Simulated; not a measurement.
# Sn2Ge5 at 3 levels of theory: results, times and hardware

Sn2Ge5 has 7 atoms, and is taken here as neutral and with spin multiplicity 3, which need not be its ground state. A run at the PBE0-D4/def2-SVP level (212 basis functions) finished in 47 s, on 4 threads of an Intel Xeon at 2.7 GHz.

Neighbour distances: Sn–Sn 3.05 Å, Sn–Ge 2.78 to 2.96 Å, Ge–Ge 2.53 to 2.91 Å. Single points, computed with an electronic-structure code. Settings: def2-SVP (212 functions); unrestricted; no search from other starts; core potential. Hardware for each run: 4 threads of an Intel Xeon at 2.7 GHz.

| Method | Energy (hartree) | Wall time | Notes |
| --- | --- | --- | --- |
| PBE-D4 | −10810.94886 | 12 s | started from an earlier run |
| HF | −10802.26938 | 50 s | started from an earlier run |
| PBE0-D4 | −10811.19576 | 47 s |  |

No ratio to PBE-D4 is drawn for PBE0-D4, since the runs differ in settings. ⟨S²⟩ of the unrestricted determinant reaches 2.39, against 2.00 for a pure spin state.

The PBE0-D4 run was launched with `dft run in.yaml --threads 4 --pin off --events-out ev --progress --plain --max-ram 6963MiB`.

Times are wall-clock times, each measured once on a host shared with other jobs, which makes it rough. The times of the program are those of a development build of December 2026. The results hold for the settings shown, and need not be converged.
